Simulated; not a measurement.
# The cost of calculations on CH3BeBrSi

CH3BeBrSi has 7 atoms, and is taken here as neutral and with spin multiplicity 1. A run at the r²SCAN-D4/def2-SVP level (88 basis functions) needed 1.7 s, on 2 threads of an Arm Neoverse V1.

Neighbour distances include: Si–Br 2.36 Å, Be–Br 2.32 Å, Si–C 1.75 Å, Be–C 1.75 Å. Single points, run with an electronic-structure code. Hardware for each run: 2 threads of an Arm Neoverse V1.
- r²SCAN-D4 (def2-SVP, 88 functions; no search from other starts): 1.7 s; energy −2917.75276 hartree
- HF (STO-3G, 40 functions): 0.16 s; energy −2883.81057 hartree

No ratio is drawn from the two times, since the runs differ in settings.

The r²SCAN-D4/def2-SVP run was launched with `dft run input.yaml --threads 2 --pin off --max-ram 4350MiB --events-out events.jsonl --progress --plain --runs-dir runs`.

Times are wall-clock times, each measured once on a host shared with other jobs, which makes it rough. The times of the program are those of a development build of December 2026. Unless noted, its times include a search for a lower state from other starts. Results belong to these settings; their convergence is not shown here.
